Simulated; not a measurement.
# CH4AlBS at 6 levels of theory: results, times and hardware

CH4AlBS has 8 atoms, and is taken here as neutral and with spin multiplicity 1. A run at the CCSD(T)/def2-TZVPP level (202 basis functions) took 50 s, on 2 threads of an Arm Neoverse V1. Every run below took under a minute.

Neighbour distances include: Al–S 2.18 Å, Al–B 2.07 Å, B–C 1.39 Å, S–H 1.34 Å. Single points, computed with an electronic-structure code. Settings: def2-TZVPP (202 functions). Each one ran with 2 threads of an Arm Neoverse V1.
- PBE-D4: 2.3 s; energy −705.59556 hartree
- r²SCAN-D4: 4.3 s; energy −705.90282 hartree
- B3LYP-D4: 2.8 s; energy −706.06000 hartree
- PBE0-D4: 3.2 s; energy −705.66144 hartree, HOMO–LUMO gap 4.81 eV
- ωB97M-V: 10 s; energy −705.92386 hartree
- CCSD(T) (12 frozen orbitals): 50 s; energy −704.92953 hartree, correlation energy −0.57476 hartree

With matching settings and hardware, r²SCAN-D4 took about 1.8 times as long as PBE-D4, ωB97M-V about 4.3 times and CCSD(T) about 22 times.

The CCSD(T) run was launched with `dft run in.yaml --threads 2 --pin off --events-out ev --progress --plain --max-ram 4352MiB`.

Times are wall-clock times, each measured once on a host shared with other jobs, which makes it rough. The times of the program are those of a development build of December 2026. Unless noted, its times include a search for a lower state from other starts. The results hold for the settings shown, and need not be converged.
